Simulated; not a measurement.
# BSi2H7S at 11 levels of theory: results, times and hardware

BSi2H7S has 11 atoms, and is taken here as neutral and with spin multiplicity 1. A run at the CCSD(T)/def2-TZVPP level (255 basis functions) took 22 s, on 4 threads of an AMD EPYC 9R45 (Zen 5). Every run below took under a minute.

Neighbour distances include: Si–S 2.14 Å, Si–Si 2.45 Å, B–Si 2.08 Å, Si–H 1.48 Å. Single points, run with an electronic-structure code. Hardware for each run: 4 threads of an AMD EPYC 9R45 (Zen 5).

| Method | Basis | Energy (hartree) | Correlation energy (hartree) | HOMO–LUMO gap (eV) | Dipole (D) | Wall time | Notes |
| --- | --- | --- | --- | --- | --- | --- | --- |
| LDA | def2-TZVPP (255 functions) | −1002.27258 | – | 4.58 | – | 0.55 s |  |
| revPBE-D4 | def2-TZVPP (255 functions) | −1006.12770 | – | 4.72 | – | 0.80 s |  |
| B97M-V | def2-TZVPP (255 functions) | −1006.06641 | – | 5.16 | – | 2.8 s |  |
| r²SCAN-D4 | def2-TZVPP (255 functions) | −1006.20373 | – | 5.28 | 0.55 | 1.7 s | also forces |
| HSE06-D4 | def2-TZVPP (255 functions) | −1005.86193 | – | 5.91 | – | 1.3 s |  |
| PBE0-D4 | def2-TZVPP (255 functions) | −1005.88594 | – | 6.67 | – | 1.1 s |  |
| ωB97X-V | def2-TZVPP (255 functions) | −1006.13919 | – | 10.97 | – | 2.8 s |  |
| PBE-QIDH | def2-TZVPP (255 functions) | −1005.61492 | – | – | – | 2.0 s | 16 frozen orbitals |
| MP2 | def2-QZVPP (477 functions) | −1004.83356 | −0.61099 | – | – | 7.0 s | 16 frozen orbitals |
| RPA@PBE | def2-TZVPP (255 functions) | −1005.17543 | −1.04086 | – | – | 1.6 s | 16 frozen orbitals |
| CCSD(T) | def2-TZVPP (255 functions) | −1004.84833 | −0.65625 | – | – | 22 s | 16 frozen orbitals |

With matching settings and hardware, PBE-QIDH/def2-TZVPP took about 0.75 times as long as B97M-V/def2-TZVPP, RPA@PBE/def2-TZVPP about 0.56 times and CCSD(T)/def2-TZVPP about 7.8 times. A ratio under one can come from fewer iterations or a quieter host. No ratio to B97M-V/def2-TZVPP is drawn for MP2/def2-QZVPP, since the runs differ in settings.

The CCSD(T)/def2-TZVPP run was launched with `dft run in.yaml --threads 4 --pin off --events-out ev --progress --plain --max-ram 10444MiB`.

Times are wall-clock times, each measured once on a host shared with other jobs, which makes it rough. The times of the program are those of a development build of December 2026. Unless noted, its times include a search for a lower state from other starts. Results belong to these settings; their convergence is not shown here.
